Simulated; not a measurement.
# Ge3Si4 at 3 levels of theory: results, times and hardware

Ge3Si4 has 7 atoms, and is taken here with a charge of −1 and with spin multiplicity 2. A run at the PBE0-D4/def2-SVP level (168 basis functions) finished in 23 s, on 4 threads of an Arm Neoverse V2. Every run below took under five minutes.

Neighbour distances: Ge–Si 2.43 to 2.75 Å, Si–Si 2.52 to 2.56 Å. Single points, computed with an electronic-structure code. Settings: def2-SVP (168 functions); unrestricted; no search from other starts. Each run used 4 threads of an Arm Neoverse V2.

| Method | Energy (hartree) | Wall time | Notes |
| --- | --- | --- | --- |
| PBE-D4 | −7386.47317 | 16 s | started from an earlier run |
| PBE0-D4 | −7386.70977 | 23 s |  |
| ωB97X-V | −7387.12609 | 85 s | started from an earlier run |

No ratio to PBE-D4 is drawn for PBE0-D4 or ωB97X-V, because of different settings or a start from an earlier run. The highest filled level lies above zero in at least one run, where the extra charge is then held only by the finite basis.

The PBE0-D4 run was launched with `dft run in.yaml --threads 4 --pin off --events-out ev --progress --plain --max-ram 4787MiB`.

Each time is the wall time of a single run on a host shared with other jobs, which makes it rough. The times of the program are those of a development build of December 2026. The results hold for the settings shown, and need not be converged.
